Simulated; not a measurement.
C5H5NOS at 2 levels of theory: results, times and hardware

C5H5NOS (SMILES Cc1nc(C=O)cs1) has 13 atoms, and is taken here as neutral and with spin multiplicity 3, which need not be its ground state. A run at the PBE0/def2-SVPD level (210 basis functions) finished in 50 s, on 2 threads of an Intel Xeon at 2.5 GHz (Skylake/Cascade Lake).

Neighbour distances include: C–S 1.71 to 1.76 Å, C–O 1.21 Å, C–N 1.30 to 1.37 Å, C–C 1.37 to 1.49 Å. Single point, computed with an electronic-structure code. Settings: def2-SVPD (210 functions); unrestricted. PBE0 took 50 s on 2 threads of an Intel Xeon at 2.5 GHz (Skylake/Cascade Lake). Result: energy −720.73802 hartree.

Another geometry was used too. Neighbour distances include: C–S 1.70 to 1.78 Å, C–O 1.21 Å, C–N 1.28 to 1.36 Å, C–C 1.37 to 1.48 Å. Single point, run with an electronic-structure code. Settings: def2-SVP (141 functions); unrestricted; no search from other starts. r²SCAN-D4 took 17 s on 2 threads of an Intel Xeon at 2.5 GHz (Skylake/Cascade Lake). Result: energy −721.02168 hartree.

The PBE0/def2-SVPD run was launched with:
    dft run input.yaml --threads 2 --pin off --max-ram 5220MiB --events-out events.jsonl --progress --plain --runs-dir runs

Times are wall-clock times, each measured once on a shared host, where other jobs can slow it. The program was a development build of December 2026, and later builds may differ in speed. Unless noted, its times include a search for a lower state from other starts. The results hold for the settings shown, and need not be converged.
